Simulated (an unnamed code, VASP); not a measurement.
# GaSeCl: results and run times by method

The system is a crystal of composition GaSeCl. A relaxation of cell and atoms at the r²SCAN+rVV10 level (6 atoms, 6×6×2 k mesh) needed 2.9 min in the unnamed code, on 2 threads of an Arm Neoverse V1.

Starting cell: 6 atoms, space group Pmmn, edges of 3.778, 3.676 and 11.299 Å, angles of 90°, 26.16 Å³ per atom. Relaxation of cell and atoms, run with the unnamed code. Further output: fields on a grid. Settings: plane waves to 500 eV with PAW; a 6×6×2 k mesh; no spin polarisation. r²SCAN+rVV10 took 2.9 min on 2 threads of an Arm Neoverse V1. Result: relaxed volume 25.35 Å³/atom, gap 0.77 eV.

The cell is the same as at the start above. Single point with forces and stress, run with VASP 6.6.1. Settings: plane waves to 500 eV with PAW (Cl, Ga_d, Se); a 6×6×2 k mesh; no spin polarisation. PBEsol result: gap 0.25 eV, pressure 0.0 GPa, largest force 0.011 eV/Å.

The r²SCAN+rVV10 run was launched with `dft run input.yaml --threads 2 --pin off --max-ram 2211MiB --backend cpu --events-out ev --progress --plain --runs-dir out`.

Times are wall-clock times, each measured once on a host shared with other jobs, which makes it rough. The times of the unnamed code are those of a development build of December 2026. Gaps are read on the k mesh, which can miss the band edges. The results hold for the settings shown, and need not be converged.
